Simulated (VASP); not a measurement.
# AuSb at 3 levels of theory: results, times and hardware

The system is a crystal of composition AuSb. A run at the r²SCAN level (2 atoms, 10×10×10 k mesh) needed 3.6 min in VASP, with 1 MPI rank on an Intel Xeon Platinum 8481C (Sapphire Rapids).

Cell: 2 atoms, space group F-43m, edges of 4.399 Å, angles of 60°, 30.11 Å³ per atom. Single points with field gradients, computed with VASP 6.6.1. Settings: plane waves to 520 eV with PAW (Au, Sb); a 10×10×10 k mesh; no spin polarisation. Each run used 1 MPI rank on an Intel Xeon Platinum 8481C (Sapphire Rapids).
- LDA: 55 s; no gap, pressure −4.9 GPa
- PBEsol: 64 s; no gap, pressure −3.4 GPa
- r²SCAN: 3.6 min; no gap, pressure −2.4 GPa

On like hardware and at like settings, r²SCAN took about 3.3 times as long as PBEsol. The time of r²SCAN includes a first step with PBE, which took 43 s.

Each step of the r²SCAN run was launched with `mpirun -np 1 vasp_std > vasp.out`.

Each time is the wall time of a single run on a shared host, where other jobs can slow it. The results hold for the settings shown, and need not be converged.
